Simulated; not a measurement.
# Timings for Ti2O4: PBE, RPA@PBE and more

Ti2O4 has 6 atoms, and is taken here with a charge of −1 and with spin multiplicity 2. A run at the RPA@PBE/def2-TZVPD level (256 basis functions) took 2.7 min, on 4 threads of an Arm Neoverse V1, building on an earlier run.

Neighbour distances: Ti–Ti 3.69 Å, Ti–O 1.66 to 2.00 Å, O–O 1.48 Å. Single points, run with an electronic-structure code. Settings: def2-TZVPD (256 functions); unrestricted; no search from other starts; started from an earlier run. Hardware for each run: 4 threads of an Arm Neoverse V1.

| Method | Energy (hartree) | Correlation energy (hartree) | Wall time | Notes |
| --- | --- | --- | --- | --- |
| PBE-D4 | −1999.39415 | – | 1.8 min | also forces |
| r²SCAN-D4 | −1999.91111 | – | 99 s |  |
| HF | −1996.49806 | – | 36 s |  |
| PBE0-D4 | −1999.37217 | – | 3.6 min |  |
| PBE-QIDH | −1999.05948 | – | 2.5 min | 14 frozen orbitals |
| MP2 | −1998.17755 | −1.67947 | 69 s | 14 frozen orbitals |
| RPA@PBE | −1998.86396 | −2.55584 | 2.7 min | 14 frozen orbitals |

No ratio to PBE-D4 is drawn for the higher levels, since the runs differ in settings. ⟨S²⟩ of the unrestricted determinant reaches 1.39, against 0.75 for a pure spin state.

The RPA@PBE run was launched with `dft run in.yaml --threads 4 --pin off --events-out ev --progress --plain --max-ram 4787MiB`.

Each time is the wall time of a single run on a host shared with other jobs, which makes it rough. The program was a development build of December 2026, and later builds may differ in speed. The results hold for the settings shown, and need not be converged.
